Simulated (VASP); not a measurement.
# Ir (P6_3/mmc) in VASP: further runs

The runs below take Ir through phonons, elastic constants, with PBE, LDA.

Everything below comes from runs of VASP 6.6.1. Logs are shortened: lines on timing, memory, paths and dates and some standing lists are left out, and cuts for length are marked.

### 1 The structure

It takes space group P6_3/mmc (No. 194, hexagonal). The conventional cell has a = 2.751 Å, b = 2.751 Å, c = 4.462 Å, α = 90.00°, β = 90.00°, γ = 120.00°. Ir (site symmetry -6m2) is surrounded by 12 Ir at 2.74 to 2.75 Å.

This isn't the form of Ir at room conditions, which is fcc.

### 2 Phonons, PBE

INCAR

```
SYSTEM = Ir
  PREC = Accurate
  ENCUT = 520
  EDIFF = 1E-8
  ISMEAR = -1
  SIGMA = 0.05
  LREAL = .False.
  LASPH = .True.
  NELM = 80
  ALGO = Normal
  ISIF = 2
  LWAVE = .False.
  LCHARG = .False.
  GGA = PE
  NBANDS = 16
  IBRION = 8
  NSW = 1
```

KPOINTS

```
regular mesh
0
Gamma
  8 8 5
  0 0 0
```

POSCAR

```
Ir
1.0
    2.7513778946      0.0000000000      0.0000000000
   -1.3756889473      2.3827631521      0.0000000000
    0.0000000000      0.0000000000      4.4622900000
Ir
2
Direct
    0.3333333333      0.6666666667      0.2500000000
    0.6666666667      0.3333333333      0.7500000000
```

Potentials or basis: VASP PAW PBE potentials, release 64 (Ir).

Launch:

```
$ cat potpaw_PBE.64/Ir/POTCAR > POTCAR
$ mpirun -np 1 vasp_std > vasp.out
```

OUTCAR:

```text
SYSTEM = Ir
   PREC = Accurate
   ENCUT = 520
   EDIFF = 1E-8
   ISMEAR = -1
   LREAL = .False.
   LASPH = .True.
   NELM = 80
   ISIF = 2
   GGA = PE
   IBRION = 8
   NSW = 1

 ion  position               nearest neighbor table
   1  0.333  0.667  0.250-   2 2.74   2 2.74   2 2.74   2 2.74   2 2.74   2 2.74
   2  0.667  0.333  0.750-   1 2.74   1 2.74   1 2.74   1 2.74   1 2.74   1 2.74

  LATTYP: Found a hexagonal cell.
 ALAT       =     2.7513778946
 C/A-ratio  =     1.6218382828

  Lattice vectors:

 A1 = (   2.7513778946,   0.0000000000,   0.0000000000)
 A2 = (  -1.3756889473,   2.3827631521,   0.0000000000)
 A3 = (   0.0000000000,   0.0000000000,   4.4622900000)

Analysis of symmetry for initial positions (statically):
=====================================================================
 Subroutine PRICEL returns:
 Original cell was already a primitive cell.

 Routine SETGRP: Setting up the symmetry group for a
 hexagonal supercell.

 Subroutine GETGRP returns: Found 24 space group operations
 (whereof 12 operations were pure point group operations)
 out of a pool of 24 trial point group operations.

The static configuration has the point symmetry D_3d.
 The point group associated with its full space group is D_6h.

Analysis of symmetry for dynamics (positions and initial velocities):
=====================================================================
 Subroutine PRICEL returns:
 Original cell was already a primitive cell.

 Routine SETGRP: Setting up the symmetry group for a
 hexagonal supercell.

 Subroutine GETGRP returns: Found 24 space group operations
 (whereof 12 operations were pure point group operations)
 out of a pool of 24 trial point group operations.

The dynamic configuration has the point symmetry D_3d.
 The point group associated with its full space group is D_6h.

 Subroutine INISYM returns: Found 24 space group operations
 (whereof 12 operations are pure point group operations),
[... 623 lines left out ...]
  energy-cutoff  :      520.00
  volume of cell :       29.25
      direct lattice vectors                 reciprocal lattice vectors
     2.751377895  0.000000000  0.000000000     0.363454254  0.209840411  0.000000000
    -1.375688947  2.382763152  0.000000000     0.000000000  0.419680823  0.000000000
     0.000000000  0.000000000  4.462290000     0.000000000  0.000000000  0.224100182

 POSITION                                       TOTAL-FORCE (eV/Angst)
 -----------------------------------------------------------------------------------
     -0.00000      1.58851      1.11557         0.000000      0.000000      0.000000
      1.37569      0.79425      3.34672        -0.000000     -0.000000      0.000000
 -----------------------------------------------------------------------------------
    total drift:                                0.000000     -0.000000     -0.000000

  FREE ENERGIE OF THE ION-ELECTRON SYSTEM (eV)
  ---------------------------------------------------
  free  energy   TOTEN  =       -17.4817418297 eV

  energy  without entropy=      -17.4572252712  energy(sigma->0) =      -17.46948355

[... ionic steps 2 to 3 ...]

--------------------------------------- Ionic step        4  -------------------------------------------

------------------------ aborting loop because EDIFF is reached ----------------------------------------

[... ionic steps 5 to 5 ...]

--------------------------------------- Ionic step        6  -------------------------------------------

 Free energy of the ion-electron system (eV)
  ---------------------------------------------------
  ---------------------------------------------------
  free energy    TOTEN  =        -0.21348024 eV

  energy without entropy =       -0.21348024

------------------------ aborting loop because EDIFF is reached ----------------------------------------

 INTERNAL STRAIN TENSOR  FOR ION    1  DIRECTION 3   (eV/Angst):
 -----------------------------------------------------------------------------
    -0.00032  0.00000  0.00000
     0.00000 -0.00032  0.00000
     0.00000 -0.00000  0.01054

 INTERNAL STRAIN TENSOR FOR ION    2 for displacements in x,y,z  (eV/Angst):
          X           Y           Z          XY          YZ          ZX
  --------------------------------------------------------------------------------
  x    -0.00000     0.00000     0.00000     0.50408     0.00000     0.00000
  y     0.50408    -0.50408    -0.00000     0.00000     0.00000     0.00000
  z    -0.00000    -0.00000     0.00000     0.00000     0.00000     0.00000

 SECOND DERIVATIVES (NOT SYMMETRIZED)
 ------------------------------------
               1X          1Y          1Z          2X          2Y          2Z
  1X    -4.684217    0.000000    0.000000    4.684217    0.000000    0.000000
  1Y     0.000000   -4.684217    0.000000    0.000000    4.684217    0.000000
  1Z     0.000000    0.000000  -13.042226    0.000000    0.000000   13.042226
  2X     4.684217    0.000000    0.000000   -4.684217    0.000000    0.000000
  2Y     0.000000    4.684217    0.000000    0.000000   -4.684217    0.000000
  2Z     0.000000    0.000000   13.042226    0.000000    0.000000  -13.042226

 Eigenvectors and eigenvalues of the dynamical matrix
 ----------------------------------------------------

   1 f  =    5.758937 THz    36.184466 2PiTHz  192.097448 cm-1    23.817037 meV
             X         Y         Z           dx          dy          dz
     -0.000000  1.588509  1.115573     0.000000    0.000000   -0.707107
      1.375689  0.794254  3.346718     0.000000    0.000000    0.707107
[... 16 lines left out ...]
   5 f  =    0.000000 THz     0.000000 2PiTHz    0.000000 cm-1     0.000000 meV
             X         Y         Z           dx          dy          dz
     -0.000000  1.588509  1.115573     0.000000    0.000000    0.707107
      1.375689  0.794254  3.346718     0.000000    0.000000    0.707107

   6 f/i=    0.000000 THz     0.000000 2PiTHz    0.000001 cm-1     0.000000 meV
             X         Y         Z           dx          dy          dz
     -0.000000  1.588509  1.115573    -0.510198    0.489590    0.000000
      1.375689  0.794254  3.346718    -0.510198    0.489590    0.000000

--------------------------------------------------------------------------------------------------------

 ELASTIC MODULI CONTR FROM IONIC RELAXATION (kBar)
 Direction    XX          YY          ZZ          XY          YZ          ZX
 --------------------------------------------------------------------------------
 XX          -2.9709      2.9709      0.0000      0.0000      0.0000      0.0000
 YY           2.9709     -2.9709     -0.0000     -0.0000     -0.0000      0.0000
 ZZ           0.0000     -0.0000     -0.0000      0.0000     -0.0000      0.0000
 XY           0.0000     -0.0000      0.0000     -2.9709      0.0000      0.0000
 YZ           0.0000     -0.0000     -0.0000      0.0000     -0.0000      0.0000
 ZX           0.0000      0.0000      0.0000      0.0000      0.0000      0.0000
 --------------------------------------------------------------------------------
```

OSZICAR:

```text
N       E                     dE             d eps       ncg     rms          rms(c)
DAV:   1     0.142073670732E+03    0.14207E+03   -0.85124E+03   960   0.113E+03
DAV:   2    -0.148932282745E+02   -0.15697E+03   -0.14099E+03   960   0.305E+02
DAV:   3    -0.185464781936E+02   -0.36532E+01   -0.36077E+01  1328   0.551E+01
DAV:   4    -0.185865400083E+02   -0.40062E-01   -0.40039E-01  1112   0.493E+00
[... 45 lines left out ...]
RMM:  10    -0.213480285422E+00   -0.21751E-06   -0.10546E-07  2202   0.357E-04    0.342E-05
RMM:  11    -0.213480258377E+00    0.27045E-07   -0.12112E-08  2262   0.694E-05    0.115E-05
RMM:  12    -0.213480246432E+00    0.11945E-07    0.10713E-09  2191   0.302E-05    0.334E-06
RMM:  13    -0.213480241658E+00    0.47737E-08    0.54342E-09  2254   0.148E-05    0.976E-07
 Linear response finished
```

stdout:

```text
POSCAR found type information on POSCAR Ir
 POSCAR found :  1 types and       2 ions
 scaLAPACK will be used
 LDA part: xc-table for (Slater+PW92), standard interpolation
 POSCAR, INCAR and KPOINTS ok, starting setup
 FFT: planning ... GRIDC
 FFT: planning ... GRID_SOFT
 FFT: planning ... GRID
 WAVECAR not read
 entering main loop
 Linear response reoptimize wavefunctions to high precision
 Linear response DOF=           2
 Linear response progress:
 first order change of Fermi-energy  -0.19328E-04
 force on displaced ion       1 direction 1 :  -4.684   0.003   0.000
 Linear response progress:
 first order change of Fermi-energy   0.22476E-03
 force on displaced ion       1 direction 3 :   0.000  -0.000 -13.042
 Linear response finished
```

Run time: 63 s. Hardware: 1 thread of AMD EPYC 9R45 (Zen 5), shared host; peak memory 0.19 GiB.

What came out:

```yaml
Highest_phonon_frequency_at_Γ: 192 cm⁻¹
```

Phonon frequencies in cm⁻¹ (negative: imaginary):
| q point | frequencies |
| --- | --- |
| (0.000, 0.000, 0.000) | 0 0 0 115 115 192 |

### 3 Elastic constants, LDA

INCAR

```
SYSTEM = Ir
PREC = Accurate ; ENCUT = 600
EDIFF = 1E-8 ; ISMEAR = -1
SIGMA = 0.05 ; LREAL = .FALSE.
LASPH = .TRUE. ; NELM = 80
ALGO = Normal ; ISIF = 3
LWAVE = .FALSE. ; LCHARG = .FALSE.
GGA = CA ; IBRION = 6
NFREE = 2 ; POTIM = 0.015
NSW = 1
```

KPOINTS

```
regular mesh
0
G
  8 8 5
  0 0 0
```

POSCAR is that of step 2.

Potentials or basis: VASP PAW LDA potentials, release 64 (Ir).

Launch:

```
$ cat potpaw_LDA.64/Ir/POTCAR > POTCAR
$ mpirun -np 1 vasp_std > vasp.out
```

OUTCAR:

```text
SYSTEM = Ir
   PREC = Accurate
   ENCUT = 600
   EDIFF = 1E-8
   ISMEAR = -1
   LREAL = .FALSE.
   LASPH = .TRUE.
   NELM = 80
   ISIF = 3
   GGA = CA
   IBRION = 6
   NFREE = 2
   POTIM = 0.015
   NSW = 1

 ion  position               nearest neighbor table
   1  0.333  0.667  0.250-   2 2.74   2 2.74   2 2.74   2 2.74   2 2.74   2 2.74
   2  0.667  0.333  0.750-   1 2.74   1 2.74   1 2.74   1 2.74   1 2.74   1 2.74

  LATTYP: Found a hexagonal cell.
 ALAT       =     2.7513778946
 C/A-ratio  =     1.6218382828

  Lattice vectors:

 A1 = (   2.7513778946,   0.0000000000,   0.0000000000)
 A2 = (  -1.3756889473,   2.3827631521,   0.0000000000)
 A3 = (   0.0000000000,   0.0000000000,   4.4622900000)

Analysis of symmetry for initial positions (statically):
=====================================================================
 Subroutine PRICEL returns:
 Original cell was already a primitive cell.

 Routine SETGRP: Setting up the symmetry group for a
 hexagonal supercell.

 Subroutine GETGRP returns: Found 24 space group operations
 (whereof 12 operations were pure point group operations)
 out of a pool of 24 trial point group operations.

The static configuration has the point symmetry D_3d.
 The point group associated with its full space group is D_6h.

Analysis of symmetry for dynamics (positions and initial velocities):
[... 1168 lines left out ...]
  ---------------------------------------------------
  free  energy   TOTEN  =       -20.3595167522 eV

  energy  without entropy=      -20.3351308124  energy(sigma->0) =      -20.34732378

 INTERNAL STRAIN TENSORS FROM STRAINED CELLS
 ============================================

 INTERNAL STRAIN TENSOR FOR ION    1 for displacements in x,y,z  (eV/Angst):
          X           Y           Z          XY          YZ          ZX
  --------------------------------------------------------------------------------
  x    -0.00000    -0.00000     0.00000    -0.53202     0.00000     0.00000
  y    -0.49980     0.54008    -0.00000     0.00006    -0.00004    -0.00001
  z    -0.00000     0.00000     0.00000    -0.00000     0.03989     0.00000

 INTERNAL STRAIN TENSORS FROM DISPLACED ATOMS
 ============================================

 INTERNAL STRAIN TENSOR FOR ION    1 for displacements in x,y,z  (eV/Angst):
          X           Y           Z          XY          YZ          ZX
  --------------------------------------------------------------------------------
  x     0.00000     0.00000     0.00000    -0.52861     0.00000     0.00000
  y    -0.52861     0.52861     0.00000    -0.00000     0.00000     0.00000
  z     0.00000    -0.00000    -0.00000     0.00000     0.00000     0.00000

 INTERNAL STRAIN TENSOR FOR ION    2 for displacements in x,y,z  (eV/Angst):
          X           Y           Z          XY          YZ          ZX
  --------------------------------------------------------------------------------
  x     0.00000     0.00000     0.00000     0.52861     0.00000     0.00000
  y     0.52861    -0.52861     0.00000     0.00000     0.00000     0.00000
  z    -0.00000     0.00000     0.00000     0.00000     0.00000     0.00000

 Eigenvectors and eigenvalues of the dynamical matrix
 ----------------------------------------------------

   1 f  =    5.438935 THz    34.173835 2PiTHz  181.423337 cm-1    22.493617 meV
             X         Y         Z           dx          dy          dz
     -0.000000  1.588509  1.115573    -0.000000    0.000000    0.707107
      1.375689  0.794254  3.346718     0.000000   -0.000000   -0.707107
[... 16 lines left out ...]
   5 f  =    0.000000 THz     0.000000 2PiTHz    0.000001 cm-1     0.000000 meV
             X         Y         Z           dx          dy          dz
     -0.000000  1.588509  1.115573     0.221151    0.652717   -0.158282
      1.375689  0.794254  3.346718     0.221151    0.652717   -0.158282

   6 f/i=    0.000000 THz     0.000000 2PiTHz    0.000001 cm-1     0.000000 meV
             X         Y         Z           dx          dy          dz
     -0.000000  1.588509  1.115573    -0.001748   -0.166081   -0.687324
      1.375689  0.794254  3.346718    -0.001748   -0.166081   -0.687324

--------------------------------------------------------------------------------------------------------

 ELASTIC MODULI CONTR FROM IONIC RELAXATION (kBar)
 Direction    XX          YY          ZZ          XY          YZ          ZX
 --------------------------------------------------------------------------------
 XX          -3.3092      3.3092      0.0000     -0.0000      0.0000      0.0000
 YY           3.3092     -3.3092     -0.0000      0.0000      0.0000      0.0000
 ZZ           0.0000     -0.0000     -0.0000     -0.0000      0.0000      0.0000
 XY          -0.0000      0.0000     -0.0000     -3.3092      0.0000      0.0000
 YZ           0.0000      0.0000      0.0000      0.0000      0.0000      0.0000
 ZX           0.0000      0.0000      0.0000      0.0000      0.0000      0.0000
 --------------------------------------------------------------------------------

 TOTAL ELASTIC MODULI (kBar)
 Direction    XX          YY          ZZ          XY          YZ          ZX
 --------------------------------------------------------------------------------
 XX        5405.8632   2193.9555   2369.6347     -0.0000     -0.0000      0.0000
 YY        2193.9555   5405.8632   2369.6347      0.0000      0.0000      0.0000
 ZZ        2369.6347   2369.6347   5350.4368      0.0000      0.0000      0.0000
 XY          -0.0000     -0.0000      0.0000   1605.9538     -0.0000      0.0000
 YZ           0.0000      0.0000      0.0000      0.0000    903.5012      0.0000
 ZX           0.0000      0.0000      0.0000      0.0000      0.0000    903.5012
 --------------------------------------------------------------------------------
```

OSZICAR:

```text
N       E                     dE             d eps       ncg     rms          rms(c)
DAV:   1     0.168274447916E+03    0.16827E+03   -0.93616E+03   780   0.155E+03
DAV:   2    -0.135642257407E+02   -0.18184E+03   -0.16920E+03   790   0.394E+02
DAV:   3    -0.214266469919E+02   -0.78624E+01   -0.72753E+01   960   0.892E+01
[... 191 lines left out ...]
DAV:   5    -0.203595181355E+02    0.92576E-05   -0.46397E-05  1165   0.613E-02    0.720E-03
DAV:   6    -0.203595167793E+02    0.13563E-05   -0.74849E-06  1467   0.255E-02    0.155E-03
DAV:   7    -0.203595167643E+02    0.14961E-07   -0.18858E-07  1205   0.392E-03    0.621E-04
DAV:   8    -0.203595167516E+02    0.12684E-07   -0.48293E-08  1190   0.164E-03    0.130E-04
DAV:   9    -0.203595167522E+02   -0.60572E-09   -0.55155E-09   570   0.616E-04
  17 F= -.20359517E+02 E0= -.20347324E+02  d E =-.243859E-01
```

Run time: 2.9 min. Hardware: 1 thread of AMD EPYC 9R45 (Zen 5), shared host; peak memory 0.19 GiB.

What came out:

- Voigt bulk modulus: 319 GPa
- Highest phonon frequency at Γ: 181 cm⁻¹

Phonon frequencies in cm⁻¹ (negative: imaginary):
| q point | frequencies |
| --- | --- |
| (0.000, 0.000, 0.000) | 0 0 0 114 114 181 |

Elastic tensor in Voigt notation (GPa, in the Cartesian axes of the cell as first typed):
```
526 205 222   0   0   0
205 526 222   0   0   0
222 222 519   0   0   0
  0   0   0  90   0   0
  0   0   0   0  90   0
  0   0   0   0   0 161
```

Clamped-ion elastic tensor (GPa):
```
527 205 222   0   0   0
205 527 222   0   0   0
222 222 519   0   0   0
  0   0   0  90   0   0
  0   0   0   0  90   0
  0   0   0   0   0 161
```

On the elastic constants: the pressures along x, y and z are −14.3, −14.3 and −16.0 GPa, from the first "in kB" line of OUTCAR. By the convention of its IBRION = 6 tables, VASP leaves the pressure out of the nine constants of the upper-left block (C11, C12, …, C33). The slopes of stress against strain, which give the moduli and decide stability, include it. So each of those nine had the mean of the pressures along its two axes added, and the others, such as C44, are unchanged. For a stress that isn't hydrostatic this is approximate, and the constants may still be off by about 1.6 GPa. That makes C11 526 GPa in place of 541, and the Voigt bulk modulus 319 GPa in place of 334. The table in the OUTCAR excerpt is as VASP printed it.

Caveat: the cell is under stress, which shifts elastic constants.

[end of part 1 of 2]
